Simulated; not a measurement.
# The cost of calculations on CuSnSiH

CuSnSiH (SMILES [Cu][SiH]=[Sn]) has 4 atoms, and is taken here as neutral and with spin multiplicity 3, which need not be its ground state. A run at the CCSD(T)/def2-TZVP level (138 basis functions) took 4.9 min, on 1 thread of an Arm Neoverse V1. Every run below took under ten minutes.

Neighbour distances: Sn–Si 2.59 Å, Cu–Si 2.21 Å, Si–H 1.52 Å. Single point, run with an electronic-structure code. Settings: def2-TZVP (138 functions); unrestricted; core potential. CCSD(T) (14 frozen orbitals) took 4.9 min on 1 thread of an Arm Neoverse V1. Result: energy −2142.79233 hartree, correlation energy −1.01800 hartree.

Another geometry was used too. Neighbour distances: Sn–Si 2.46 Å, Cu–Si 2.26 Å, Si–H 1.51 Å. Single point, run with an electronic-structure code. Settings: def2-SVP (80 functions); unrestricted; no search from other starts; core potential. r²SCAN-D4 took 7.8 s on 1 thread of an Arm Neoverse V1. Result: energy −2144.57591 hartree.

The CCSD(T)/def2-TZVP run was launched with `dft run input.yaml --threads 1 --pin off --max-ram 2610MiB --events-out events.jsonl --progress --plain --runs-dir runs`.

Times are wall-clock times, each measured once on a host shared with other jobs, which makes it rough. The times of the program are those of a development build of December 2026. Unless noted, its times include a search for a lower state from other starts. Results belong to these settings; their convergence is not shown here.
